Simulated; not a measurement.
# How long does CCSD(T) take for C3H6N2O?

C3H6N2O (SMILES C=NC(O)=NC) has 12 atoms, and is taken here as neutral and with spin multiplicity 1. A run at the CCSD(T)/def2-TZVPP level (270 basis functions) took 4.3 min, on 4 threads of an Arm Neoverse V1. Every run below took under five minutes.

Neighbour distances: C–O 1.35 Å, C–N 1.26 to 1.44 Å, O–H 0.97 Å, C–H 1.09 Å. Single points, run with an electronic-structure code. Each run used 4 threads of an Arm Neoverse V1.

| Method | Basis | Energy (hartree) | Correlation energy (hartree) | HOMO–LUMO gap (eV) | Dipole (D) | Wall time | Notes |
| --- | --- | --- | --- | --- | --- | --- | --- |
| LDA | def2-TZVPP (270 functions) | −300.24058 | – | 3.33 | – | 1.3 s |  |
| revPBE-D4 | def2-TZVPP (270 functions) | −302.68720 | – | 3.48 | – | 2.0 s |  |
| B97M-V | def2-TZVPP (270 functions) | −302.70628 | – | 4.13 | – | 9.5 s |  |
| r²SCAN-D4 | def2-TZVPP (270 functions) | −302.57931 | – | 3.88 | 1.26 | 4.9 s | also forces |
| HSE06-D4 | def2-TZVPP (270 functions) | −302.38772 | – | 5.08 | – | 3.3 s |  |
| PBE0-D4 | def2-TZVPP (270 functions) | −302.40360 | – | 5.85 | – | 3.0 s |  |
| ωB97X-V | def2-TZVPP (270 functions) | −302.64774 | – | 10.38 | – | 8.0 s |  |
| B2PLYP | def2-TZVPP (270 functions) | −302.50715 | – | – | – | 6.5 s | 6 frozen orbitals |
| MP2 | def2-QZVPP (522 functions) | −302.16038 | −1.20138 | – | – | 32 s | 6 frozen orbitals |
| RPA@PBE | def2-TZVPP (270 functions) | −302.65151 | −1.77481 | – | – | 7.5 s | 6 frozen orbitals |
| CCSD(T) | def2-TZVPP (270 functions) | −302.14824 | −1.20286 | – | – | 4.3 min | 6 frozen orbitals |

On like hardware and at like settings, B2PLYP/def2-TZVPP took about 5.0 times as long as LDA/def2-TZVPP, RPA@PBE/def2-TZVPP about 5.8 times and CCSD(T)/def2-TZVPP about 200 times. No ratio to LDA/def2-TZVPP is drawn for r²SCAN-D4/def2-TZVPP or MP2/def2-QZVPP, since the runs differ in settings.

The CCSD(T)/def2-TZVPP run was launched with `dft run in.yaml --threads 4 --pin off --events-out ev --progress --plain --max-ram 10444MiB`.

Times are wall-clock times, each measured once on a shared host, where other jobs can slow it. The program was a development build of December 2026, and later builds may differ in speed. Unless noted, its times include a search for a lower state from other starts. Results belong to these settings; their convergence is not shown here.
